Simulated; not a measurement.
# How long does PBE0-DH take for C4H12O4Zr?

C4H12O4Zr has 21 atoms, and is taken here with a charge of +1 and with spin multiplicity 2. A run at the PBE0-DH/x2c-TZVPPall level (495 basis functions) needed 17 s, on one NVIDIA H100 GPU and 4 threads of an AMD EPYC 7R13 (Zen 3). Every run below took under a minute.

Neighbour distances: Zr–O 1.82 to 2.02 Å, C–O 1.25 to 1.44 Å, C–H 1.04 to 1.32 Å. The geometry need not be a minimum. Single point, run with an electronic-structure code. Settings: def2-TZVPP (472 functions); unrestricted; core potential. BHLYP-D3(BJ) took 9.0 s on one NVIDIA H100 GPU and 4 threads of an AMD EPYC 7R13 (Zen 3). Result: energy −507.25170 hartree.

Another geometry was used too. Neighbour distances: Zr–O 1.75 to 2.00 Å, C–O 1.34 to 1.49 Å, C–H 0.94 to 1.28 Å. The geometry need not be a minimum. Single point with forces, run with an electronic-structure code. Settings: x2c-TZVPPall (495 functions); unrestricted. PBE0-DH (22 frozen orbitals) took 17 s on one NVIDIA H100 GPU and 4 threads of an AMD EPYC 7R13 (Zen 3). Result: energy −4058.24280 hartree.

The PBE0-DH/x2c-TZVPPall run was launched with `dft run in.yaml --threads 4 --pin off --events-out ev --progress --plain --max-ram 46080MiB --backend cuda --devices 0, --max-vram 37GiB`.

Each time is the wall time of a single run on a host shared with other jobs, which makes it rough. Other jobs may have used the GPU too. The program was a development build of December 2026, and later builds may differ in speed. Unless noted, its times include a search for a lower state from other starts. The results hold for the settings shown, and need not be converged.
